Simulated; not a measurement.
CH4Cl2SiTe at 4 levels of theory: results, times and hardware

CH4Cl2SiTe (SMILES C[Te][SiH](Cl)Cl) has 9 atoms, and is taken here as neutral and with spin multiplicity 1. A run at the CCSD(T)/def2-SVP level (114 basis functions) took 15 s, on 2 threads of an Intel Xeon Platinum 8259CL (Cascade Lake). Every run below took under a minute.

Neighbour distances include: Si–Te 2.49 Å, C–Te 2.19 Å, Si–Cl 2.07 to 2.08 Å, Si–H 1.48 Å. Single points, run with an electronic-structure code. Settings: core potential. Hardware for each run: 2 threads of an Intel Xeon Platinum 8259CL (Cascade Lake).

Method   Basis                       Energy (hartree)  Correlation energy (hartree)  HOMO–LUMO gap (eV)  Dipole (D)  Wall time  Notes
PBE0     def2-SVPD (165 functions)   −1517.68777       –                             5.19                2.30        9.9 s      also forces
MP2      def2-TZVPP (263 functions)  −1516.44753       −1.14005                      –                   –           12 s       20 frozen orbitals
CCSD(T)  def2-SVP (114 functions)    −1515.52553       −0.69805                      –                   –           15 s       20 frozen orbitals

No ratio to PBE0/def2-SVPD is drawn for MP2/def2-TZVPP or CCSD(T)/def2-SVP, since the runs differ in settings.

Another geometry was used too. Neighbour distances include: Si–Te 2.49 Å, C–Te 2.17 Å, Si–Cl 2.02 Å, Si–H 1.46 Å. Single point, computed with an electronic-structure code. Settings: def2-SVP (114 functions); no search from other starts; core potential. r²SCAN-D4 took 3.6 s on 2 threads of an Intel Xeon Platinum 8259CL (Cascade Lake). Result: energy −1518.12712 hartree.

The CCSD(T)/def2-SVP run was launched with:
    dft run input.yaml --threads 2 --pin off --max-ram 4350MiB --events-out events.jsonl --progress --plain --runs-dir runs

Times are wall-clock times, each measured once on a shared host, where other jobs can slow it. The program was a development build of December 2026, and later builds may differ in speed. Unless noted, its times include a search for a lower state from other starts. Results belong to these settings; their convergence is not shown here.
